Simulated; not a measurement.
# How long does PBE0 take for AlHS2O?

AlHS2O (SMILES [OH][Al]1[S][S]1) has 5 atoms, and is taken here as neutral and with spin multiplicity 3, which need not be its ground state. A run at the PBE0/def2-TZVPD level (184 basis functions) took 33 s, on 1 thread of an Intel Xeon at 2.5 GHz (Skylake/Cascade Lake). Every run below took under a minute.

Neighbour distances: S–S 2.25 Å, Al–S 2.13 to 2.14 Å, Al–O 1.68 Å, O–H 0.96 Å. Single point, computed with an electronic-structure code. Settings: def2-TZVPD (184 functions); unrestricted. PBE0 took 33 s on 1 thread of an Intel Xeon at 2.5 GHz (Skylake/Cascade Lake). Result: energy −1114.26871 hartree.

Another geometry was used too. Neighbour distances: S–S 2.28 Å, Al–S 2.18 Å, Al–O 1.62 Å, O–H 0.95 Å. Single point, run with an electronic-structure code. Settings: def2-SVP (73 functions); unrestricted; no search from other starts. r²SCAN-D4 took 5.7 s on 1 thread of an Intel Xeon at 2.5 GHz (Skylake/Cascade Lake). Result: energy −1114.16673 hartree.

The PBE0/def2-TZVPD run was launched with `dft run input.yaml --threads 1 --pin off --max-ram 2610MiB --events-out events.jsonl --progress --plain --runs-dir runs`.

Each time is the wall time of a single run on a shared host, where other jobs can slow it. The times of the program are those of a development build of December 2026. Unless noted, its times include a search for a lower state from other starts. Results belong to these settings; their convergence is not shown here.
